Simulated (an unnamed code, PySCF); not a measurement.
# How long does CCSD(T) take for C2H7BO2?

C2H7BO2 (SMILES CCB(O)O) has 12 atoms, and is taken here as neutral and with spin multiplicity 1. A run at the CCSD(T)/def2-TZVPP level (253 basis functions) finished in 2.9 min in the unnamed code, on 4 threads of an Intel Xeon at 2.5 GHz.

Neighbour distances include: B–O 1.36 to 1.37 Å, C–C 1.52 Å, B–C 1.58 Å, O–H 0.96 Å. Single points, run with the unnamed code. Each one ran with 4 threads of an Intel Xeon at 2.5 GHz.

| Method | Basis | Energy (hartree) | Correlation energy (hartree) | HOMO–LUMO gap (eV) | Dipole (D) | Wall time | Notes |
| --- | --- | --- | --- | --- | --- | --- | --- |
| LDA | def2-TZVPP (253 functions) | −253.83559 | – | 7.08 | – | 3.1 s |  |
| BLYP-D4 | def2-TZVPP (253 functions) | −255.88158 | – | 7.04 | – | 3.6 s |  |
| B97M-V | def2-TZVPP (253 functions) | −255.92213 | – | 7.76 | – | 10 s |  |
| r²SCAN-D4 | def2-TZVPP (253 functions) | −255.81461 | – | 8.16 | 1.34 | 7.0 s | also forces |
| BHLYP-D4 | def2-TZVPP (253 functions) | −255.82691 | – | 11.43 | – | 6.0 s |  |
| HSE06-D4 | def2-TZVPP (253 functions) | −255.65068 | – | 8.65 | – | 5.5 s |  |
| PBE0-D4 | def2-TZVPP (253 functions) | −255.66473 | – | 9.43 | – | 4.1 s |  |
| B2PLYP | def2-TZVPP (253 functions) | −255.75600 | – | – | – | 9.0 s | 5 frozen orbitals |
| MP2 | def2-QZVPP (495 functions) | −255.46733 | −0.99884 | – | – | 38 s | 5 frozen orbitals |
| RPA@PBE | def2-TZVPP (253 functions) | −255.89861 | −1.49251 | – | – | 9.0 s | 5 frozen orbitals |
| CCSD(T) | def2-TZVPP (253 functions) | −255.45644 | −1.00013 | – | – | 2.9 min | 5 frozen orbitals |

On like hardware and at like settings, B2PLYP/def2-TZVPP took about 2.9 times as long as LDA/def2-TZVPP, RPA@PBE/def2-TZVPP about 2.9 times and CCSD(T)/def2-TZVPP about 57 times. No ratio to LDA/def2-TZVPP is drawn for r²SCAN-D4/def2-TZVPP or MP2/def2-QZVPP, since the runs differ in settings.

Another geometry was used too. Neighbour distances include: B–O 1.36 to 1.37 Å, C–C 1.53 Å, B–C 1.58 Å, O–H 0.96 Å. NMR calculation, computed with PySCF 2.14.0 (with in-house routines). Settings: pcSseg-2 (278 functions); density fitting; PBE0. Result: mean C shielding 173.4 ppm, mean H shielding 29.62 ppm, HOMO–LUMO gap 8.93 eV.

The CCSD(T)/def2-TZVPP run was launched with `dft run in.yaml --threads 4 --pin off --events-out ev --progress --plain --max-ram 10444MiB`.

Each time is the wall time of a single run on a host shared with other jobs, which makes it rough. The unnamed code was a development build of December 2026, and later builds may differ in speed. Unless noted, its times include a search for a lower state from other starts. Results belong to these settings; their convergence is not shown here.
